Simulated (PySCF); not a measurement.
# SiNH2Cl: results and run times by method

The system is SiNH2Cl in a periodic box. A run at the G₀W₀@PBE0 level (5 atoms, 1×1×1 k mesh) needed 41 s in PySCF, on 2 threads of an Arm Neoverse N1, building on an earlier run.

Cell: 5 atoms, edges of 11.000, 13.000 and 12.000 Å, angles of 90°. Single points, run with PySCF 2.14.0. Settings: Gaussian basis pob-tzvp-rev2 (all-electron); a 1×1×1 k mesh; no spin polarisation; integrals read from an earlier run. Each run used 2 threads of an Arm Neoverse N1.

| Method | Gap (eV) | Correlation energy (eV/atom) | Wall time | Notes |
| --- | --- | --- | --- | --- |
| RPA@PBE | – | −2.992 | 33 s | 11 frozen bands; time includes a second solve with a finite-size correction |
| G₀W₀@PBE0 | 10.13 | – | 41 s | 11 frozen bands |

No ratio is drawn from the two times, because of a start from an earlier run. The 10.13 eV of G₀W₀@PBE0 is a quasiparticle gap; its starting point has 5.73 eV.

The G₀W₀@PBE0 run was launched with `OMP_NUM_THREADS=2 python -u run.py > log`.

Times are wall-clock times, each measured once on a host shared with other jobs, which makes it rough. Gaps lie between the cell's highest filled and lowest empty level on the k mesh. The results hold for the settings shown, and need not be converged.
